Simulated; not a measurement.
The cost of calculations on CH2GeNSb

CH2GeNSb (SMILES N[C]1=[Ge]=[Sb]1) has 6 atoms, and is taken here as neutral and with spin multiplicity 1. A run at the CCSD(T)/def2-SVP level (96 basis functions) took 21 s, on 1 thread of an Intel Xeon Platinum 8488C (Sapphire Rapids). Every run below took under a minute.

Neighbour distances include: Ge–Sb 2.59 Å, C–Sb 2.09 Å, Ge–C 1.95 Å, C–N 1.32 Å. Single points, computed with an electronic-structure code. Settings: core potential. Each run used 1 thread of an Intel Xeon Platinum 8488C (Sapphire Rapids).

Method   Basis                       Energy (hartree)  Correlation energy (hartree)  HOMO–LUMO gap (eV)  Dipole (D)  Wall time  Notes
PBE0     def2-TZVPD (202 functions)  −2410.97741       –                             3.65                3.14        10 s       also forces
MP2      def2-TZVPP (188 functions)  −2409.05976       −0.94732                      –                   –           13 s       15 frozen orbitals
CCSD(T)  def2-SVP (96 functions)     −2408.39879       −0.66754                      –                   –           21 s       15 frozen orbitals

No ratio to PBE0/def2-TZVPD is drawn for MP2/def2-TZVPP or CCSD(T)/def2-SVP, since the runs differ in settings.

Another geometry was used too. Neighbour distances include: Ge–Sb 2.57 Å, C–Sb 2.05 Å, Ge–C 1.89 Å, C–N 1.35 Å. Single point, run with an electronic-structure code. Settings: def2-SVP (96 functions); no search from other starts; core potential. r²SCAN-D4 took 2.1 s on 1 thread of an Intel Xeon Platinum 8488C (Sapphire Rapids). Result: energy −2410.99963 hartree.

The CCSD(T)/def2-SVP run was launched with:
    dft run input.yaml --threads 1 --pin off --max-ram 2610MiB --events-out events.jsonl --progress --plain --runs-dir runs

Each time is the wall time of a single run on a shared host, where other jobs can slow it. The program was a development build of December 2026, and later builds may differ in speed. Unless noted, its times include a search for a lower state from other starts. The results hold for the settings shown, and need not be converged.
